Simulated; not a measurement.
# What PBE and CCSD(T) cost for C8H24HfN4

C8H24HfN4 has 37 atoms, and is taken here as neutral and with spin multiplicity 1. A run at the CCSD(T)/def2-SVP level (308 basis functions) finished in 22 s, on one NVIDIA H100 GPU and 4 threads of an AMD EPYC 7R13 (Zen 3). Every run below took under a minute.

Neighbour distances: Hf–N 2.07 Å, Hf–C 3.06 Å, C–N 1.44 Å, C–H 1.10 to 1.11 Å. Single points, run with an electronic-structure code. Settings: core potential. Hardware for each run: one NVIDIA H100 GPU and 4 threads of an AMD EPYC 7R13 (Zen 3).

| Method | Basis | Energy (hartree) | Wall time | Notes |
| --- | --- | --- | --- | --- |
| LDA | def2-TZVPP | −581.71402 | 4.4 s | also forces |
| PBE-D4 | def2-TZVPP | −585.97089 | 5.4 s | also forces |
| B97M-V | def2-TZVPP | −586.61880 | 9.1 s | also forces |
| r²SCAN-D4 | def2-TZVPP | −586.34607 | 6.2 s | also forces |
| B3LYP-D4 | def2-TZVPP | −586.72932 | 4.7 s | also forces |
| PBE0-D4 | def2-TZVPP | −585.99951 | 4.9 s | also forces |
| ωB97M-V | def2-TZVPP | −586.27999 | 7.6 s | also forces |
| B2PLYP | def2-TZVPP | −586.05015 | 6.0 s |  |
| MP2 | def2-TZVPP | −585.09013 | 3.9 s |  |
| CCSD(T) | def2-SVP (308 functions) | −584.17482 | 22 s |  |

No ratio to PBE-D4/def2-TZVPP is drawn for the higher levels, because of different settings or a GPU on a shared host.

Each time is the wall time of a single run on a host shared with other jobs, which makes it rough. Other jobs may have used the GPU too. The program was a development build of December 2026, and later builds may differ in speed. Unless noted, its times include a search for a lower state from other starts. Results belong to these settings; their convergence is not shown here.
